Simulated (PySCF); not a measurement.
# Timings for C2H4NS: BP86, B3LYP and more

C2H4NS (SMILES [CH2]C(N)=S) has 8 atoms, and is taken here as neutral and with spin multiplicity 2. A run at the B3LYP-D3(BJ)/def2-TZVP level (154 basis functions) finished in 8.7 s in PySCF, on 1 thread of an Arm Neoverse V1. Every run below took under a minute.

Neighbour distances include: C–S 1.69 Å, C–N 1.36 Å, C–C 1.41 Å, N–H 1.01 Å. Single points, computed with PySCF 2.14.0 (with in-house routines). Settings: def2-TZVP (154 functions); unrestricted; density fitting. Each one ran with 1 thread of an Arm Neoverse V1.
- BP86-D3(BJ): 12 s; energy −531.63689 hartree, dipole 3.81 D
- OPBE: 12 s; energy −531.50012 hartree, dipole 3.88 D
- B3LYP-D3(BJ): 8.7 s; energy −531.61385 hartree, dipole 3.74 D
- B97-2: 8.2 s; energy −531.56025 hartree, dipole 3.81 D
- PBE0-D3(BJ): 8.5 s; energy −531.28906 hartree, dipole 3.82 D

On like hardware and at like settings, PBE0-D3(BJ) took about 0.70 times as long as BP86-D3(BJ). A ratio under one can come from fewer iterations or a quieter host.

Each time is the wall time of a single run on a shared host, where other jobs can slow it. The results hold for the settings shown, and need not be converged.
